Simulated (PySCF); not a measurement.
# Timings for C3H9AsSi: PBE, B3LYP and more

C3H9AsSi (SMILES [AsH2][SiH2]C1CC1) has 14 atoms, and is taken here as neutral and with spin multiplicity 1. An NMR calculation at the B3LYP/pcSseg-1 level (161 basis functions) took 8.9 s in PySCF, on 1 thread of an AMD EPYC 9R45 (Zen 5). Every run below took under a minute.

Neighbour distances include: Si–As 2.38 Å, Si–C 1.87 Å, C–C 1.49 to 1.51 Å, As–H 1.52 to 1.53 Å. NMR calculations, run with PySCF 2.14.0 (with in-house routines). Settings: pcSseg-1 (161 functions); density fitting.

| Method | Mean C shielding (ppm) | Mean H shielding (ppm) | HOMO–LUMO gap (eV) | Wall time | Hardware |
| --- | --- | --- | --- | --- | --- |
| KT3 | 181.5 | 29.77 | 5.85 | 14 s | 1 thread, AMD EPYC 9R45 (Zen 5) |
| PBE | 178.9 | 29.54 | 5.82 | 14 s | 1 thread, AMD EPYC 9R45 (Zen 5) |
| B3LYP | 179.4 | 29.82 | 7.30 | 8.9 s | 1 thread, AMD EPYC 9R45 (Zen 5) |
| PBE0 | 184.7 | 29.66 | 7.72 | 13 s | 1 thread, Arm Neoverse V2 |

On like hardware and at like settings, B3LYP took about 0.64 times as long as PBE. A ratio under one can come from fewer iterations or a quieter host. No ratio to PBE is drawn for PBE0, since the runs differ in hardware.

Times are wall-clock times, each measured once on a host shared with other jobs, which makes it rough. Results belong to these settings; their convergence is not shown here.
